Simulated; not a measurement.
# C8H4N2 at 11 levels of theory: results, times and hardware

C8H4N2 (SMILES N#Cc1ccccc1C#N) has 14 atoms, and is taken here as neutral and with spin multiplicity 1. A run at the CCSD(T)/def2-TZVPP level (366 basis functions) needed 36 s, on one NVIDIA H100 GPU and 2 threads of an AMD EPYC 7R13 (Zen 3). Every run below took under a minute.

Neighbour distances: C–N 1.15 Å, C–C 1.38 to 1.43 Å, C–H 1.08 Å. Single points, run with an electronic-structure code. Each run used one NVIDIA H100 GPU and 2 threads of an AMD EPYC 7R13 (Zen 3).

| Method | Basis | Energy (hartree) | Correlation energy (hartree) | HOMO–LUMO gap (eV) | Dipole (D) | Wall time | Notes |
| --- | --- | --- | --- | --- | --- | --- | --- |
| LDA | def2-TZVPP (366 functions) | −413.18928 | – | 4.00 | – | 7.5 s |  |
| BLYP-D4 | def2-TZVPP (366 functions) | −416.79051 | – | 4.00 | – | 6.5 s |  |
| B97M-V | def2-TZVPP (366 functions) | −416.88835 | – | 4.36 | – | 9.5 s |  |
| r²SCAN-D4 | def2-TZVPP (366 functions) | −416.64846 | – | 4.30 | 7.29 | 8.5 s | also forces |
| HSE06-D4 | def2-TZVPP (366 functions) | −416.37350 | – | 5.07 | – | 9.0 s |  |
| PBE0-D4 | def2-TZVPP (366 functions) | −416.39633 | – | 5.83 | – | 7.5 s |  |
| r²SCAN0-D4 | def2-TZVPP (366 functions) | −416.58895 | – | 6.01 | – | 8.0 s |  |
| B2PLYP | def2-TZVPP (366 functions) | −416.54715 | – | – | – | 7.5 s | 10 frozen orbitals |
| MP2 | def2-QZVPP (690 functions) | −416.01834 | −1.69487 | – | – | 9.0 s | 10 frozen orbitals |
| RPA@PBE | def2-TZVPP (366 functions) | −416.66635 | −2.44635 | – | – | 6.5 s | 10 frozen orbitals |
| CCSD(T) | def2-TZVPP (366 functions) | −415.99765 | −1.69017 | – | – | 36 s | 10 frozen orbitals |

No ratio to LDA/def2-TZVPP is drawn for the higher levels, because of different settings or a GPU on a shared host.

The CCSD(T)/def2-TZVPP run was launched with `dft run in.yaml --threads 2 --pin off --events-out ev --progress --plain --max-ram 32768MiB --backend cuda --devices 0, --max-vram 18GiB`.

Times are wall-clock times, each measured once on a host shared with other jobs, which makes it rough. Other jobs may have used the GPU too. The program was a development build of December 2026, and later builds may differ in speed. Unless noted, its times include a search for a lower state from other starts. The results hold for the settings shown, and need not be converged.
